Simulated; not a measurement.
# The cost of calculations on C4H5N3Si

C4H5N3Si (SMILES N#Cc1cn[nH]c1[SiH3]) has 13 atoms, and is taken here as neutral and with spin multiplicity 1. A run at the CCSD(T)/def2-SVP level (141 basis functions) finished in 17 s, on 2 threads of an Intel Xeon 6975P-C (Granite Rapids). Every run below took under a minute.

Neighbour distances include: Si–C 1.88 Å, N–N 1.34 Å, C–N 1.17 to 1.36 Å, C–C 1.41 to 1.42 Å. Single points, computed with an electronic-structure code. Each one ran with 2 threads of an Intel Xeon 6975P-C (Granite Rapids).
- MP2 (def2-TZVPP, 329 functions; 12 frozen orbitals): 12 s; energy −608.08646 hartree, correlation energy −1.33311 hartree
- CCSD(T) (def2-SVP, 141 functions; 12 frozen orbitals): 17 s; energy −607.47043 hartree, correlation energy −1.18023 hartree

No ratio is drawn from the two times, since the runs differ in settings.

Another geometry was used too. Neighbour distances include: Si–C 1.88 Å, N–N 1.33 Å, C–N 1.15 to 1.35 Å, C–C 1.40 to 1.41 Å. Single point, computed with an electronic-structure code. Settings: def2-SVP (141 functions); no search from other starts. r²SCAN-D4 took 1.8 s on 2 threads of an Intel Xeon 6975P-C (Granite Rapids). Result: energy −608.61108 hartree, HOMO–LUMO gap 5.01 eV.

The CCSD(T)/def2-SVP run was launched with `dft run input.yaml --threads 2 --pin off --max-ram 5220MiB --events-out events.jsonl --progress --plain --runs-dir runs`.

Each time is the wall time of a single run on a shared host, where other jobs can slow it. The times of the program are those of a development build of December 2026. Unless noted, its times include a search for a lower state from other starts. Results belong to these settings; their convergence is not shown here.
